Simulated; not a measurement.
# How long does RPA@PBE take for NiCl2?

NiCl2 has 3 atoms, and is taken here as neutral and with spin multiplicity 5, which need not be its ground state. A run at the RPA@PBE/def2-TZVP level (119 basis functions) took 17 s, on 4 threads of an Arm Neoverse N1, building on an earlier run. Every run below took under a minute.

Neighbour distances: Ni–Cl 2.37 Å. Single points, run with an electronic-structure code. Settings: def2-TZVP (119 functions); unrestricted; no search from other starts; started from an earlier run. Each run used 4 threads of an Arm Neoverse N1.

| Method | Energy (hartree) | Correlation energy (hartree) | Wall time | Notes |
| --- | --- | --- | --- | --- |
| PBE-D4 | −2428.09575 | – | 12 s |  |
| r²SCAN-D4 | −2428.64497 | – | 15 s |  |
| HF | −2425.88403 | – | 2.7 s |  |
| B3LYP-D4 | −2428.78799 | – | 6.5 s |  |
| LC-ωPBE | −2428.23179 | – | 9.0 s |  |
| ωB97M-V | −2428.56913 | – | 40 s |  |
| MP2 | −2426.75898 | −0.87495 | 2.9 s | 15 frozen orbitals |
| RPA@PBE | −2427.13232 | −1.37920 | 17 s | 15 frozen orbitals |

No ratio to PBE-D4 is drawn for the higher levels, because of a start from an earlier run.

The RPA@PBE run was launched with `dft run in.yaml --threads 4 --pin off --events-out ev --progress --plain --max-ram 3916MiB`.

Times are wall-clock times, each measured once on a host shared with other jobs, which makes it rough. The program was a development build of December 2026, and later builds may differ in speed. The results hold for the settings shown, and need not be converged.
